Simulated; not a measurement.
# How long does r²SCANh take for SnH5SCl?

SnH5SCl has 8 atoms, and is taken here as neutral and with spin multiplicity 1. A geometry optimisation at the r²SCANh-D4/def2-SVP level (87 basis functions) took 89 s, on 2 threads of an Arm Neoverse V2.

Neighbour distances at the start: Sn–Cl 2.35 Å, Sn–H 1.70 to 1.73 Å, S–H 1.35 to 1.38 Å. No bond of normal length joins SnH3Cl and H2S, which come within 1.87 Å. Geometry optimisation, run with an electronic-structure code. Settings: def2-SVP (87 functions); core potential. r²SCANh-D4 took 89 s on 2 threads of an Arm Neoverse V2. Result: energy −1075.44336 hartree, dipole 2.09 D.

Neighbour distances at the start: Sn–Cl 2.36 Å, Sn–H 1.71 to 1.73 Å, S–H 1.36 to 1.38 Å. No bond of normal length joins SnH3Cl and H2S, which come within 1.87 Å. Geometry optimisation, run with an electronic-structure code. Settings: def2-SVP (87 functions); core potential. r²SCAN took 40 s on 2 threads of an Intel Xeon Platinum 8559C (Emerald Rapids). Result: energy −1075.45527 hartree, dipole 2.08 D.

The r²SCANh-D4 run was launched with `dft run input.yaml --threads 2 --pin off --max-ram 3072MiB --backend cpu --events-out ev --progress --plain --runs-dir out`.

Each time is the wall time of a single run on a shared host, where other jobs can slow it. The times of the program are those of a development build of December 2026. Unless noted, its times include a search for a lower state from other starts. Results belong to these settings; their convergence is not shown here.
